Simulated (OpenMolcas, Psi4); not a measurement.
# The cost of calculations on C4H8O2

C4H8O2 (SMILES C1COCCO1) has 14 atoms, and is taken here as neutral and with spin multiplicity 3, which need not be its ground state. A run at the MP2/6-31G* level (100 basis functions) took 29 s in Psi4, on 1 thread of an Intel Xeon at 2.5 GHz (Skylake/Cascade Lake).

Neighbour distances: C–O 1.41 Å, C–C 1.51 Å, C–H 1.09 to 1.10 Å. Single points, computed with Psi4 1.11. Settings: 6-31G* (100 functions); unrestricted.

| Method | Energy (hartree) | Correlation energy (hartree) | Wall time | Hardware | Notes |
| --- | --- | --- | --- | --- | --- |
| PBE | −307.02587 | – | 1.9 min | 1 thread, Intel Xeon Platinum 8259CL (Cascade Lake) |  |
| revPBE | −307.29876 | – | 1.8 min | 1 thread, Intel Xeon Platinum 8259CL (Cascade Lake) |  |
| r²SCAN | −307.21072 | – | 6.3 min | 1 thread, Intel Xeon Platinum 8259CL (Cascade Lake) | also forces |
| HF | −305.46374 | – | 37 s | 1 thread, Intel Xeon at 2.5 GHz (Skylake/Cascade Lake) | also forces |
| B3LYP | −307.37658 | – | 2.5 min | 1 thread, Intel Xeon Platinum 8259CL (Cascade Lake) |  |
| HSE06 | −307.05471 | – | 97 s | 1 thread, Intel Xeon 6975P-C (Granite Rapids) | also forces |
| ωB97X-V | −307.26312 | – | 14 min | 1 thread, Intel Xeon Platinum 8259CL (Cascade Lake) |  |
| DSD-PBEP86 | −306.70558 | – | 60 s | 1 thread, Intel Xeon Platinum 8581C (Emerald Rapids) | 6 frozen orbitals; density fitting for correlation |
| MP2 | −306.39481 | −0.93107 | 29 s | 1 thread, Intel Xeon at 2.5 GHz (Skylake/Cascade Lake) | 6 frozen orbitals |

No ratio to PBE is drawn for the higher levels, because of different hardware or settings or possibly different loads on the hosts.

Another geometry was used too. Neighbour distances: C–O 1.42 Å, C–C 1.51 Å, C–H 1.09 to 1.10 Å. Single points, run with OpenMolcas 26.06. Settings: 6-31G* (100 functions); unrestricted. Hardware for each run: 1 thread of an Arm Neoverse V1.

| Method | Energy (hartree) | Dipole (D) |
| --- | --- | --- |
| PBE | −307.00629 | 0.00 |
| r²SCAN | −307.19016 | 0.00 |
| HF | −305.49312 | 1.79 |
| PBE0 | −307.00534 | 0.00 |

The MP2 run was launched with `psi4 --qcschema input.json -n 1 --memory 2200MB`.

Times are wall-clock times, each measured once on a host shared with other jobs, which makes it rough. Results belong to these settings; their convergence is not shown here.
